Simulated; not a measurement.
# SnH2OCl at 2 levels of theory: results, times and hardware

SnH2OCl has 5 atoms, and is taken here with a charge of +1 and with spin multiplicity 1. A run at the r²SCAN-D4/def2-SVP level (68 basis functions) finished in 1.8 s, on 1 thread of an Intel Xeon Platinum 8259CL (Cascade Lake). Every run below took under ten seconds.

Neighbour distances: Sn–Cl 2.56 Å, Sn–O 2.11 Å, O–Cl 1.69 Å. No bond of normal length joins SnOCl, H and H, which come within 0.87 Å. Single points, computed with an electronic-structure code. Each run used 1 thread of an Intel Xeon Platinum 8259CL (Cascade Lake).
- r²SCAN-D4 (def2-SVP, 68 functions; no search from other starts; core potential): 1.8 s; energy −750.35758 hartree, HOMO–LUMO gap 2.56 eV
- HF (STO-3G, 43 functions): 0.81 s; energy −6492.57736 hartree

No cost ratio is given, since the runs differ in settings.

The r²SCAN-D4/def2-SVP run was launched with `dft run input.yaml --threads 1 --pin off --max-ram 2610MiB --events-out events.jsonl --progress --plain --runs-dir runs`.

Each time is the wall time of a single run on a host shared with other jobs, which makes it rough. The times of the program are those of a development build of December 2026. Unless noted, its times include a search for a lower state from other starts. Results belong to these settings; their convergence is not shown here.
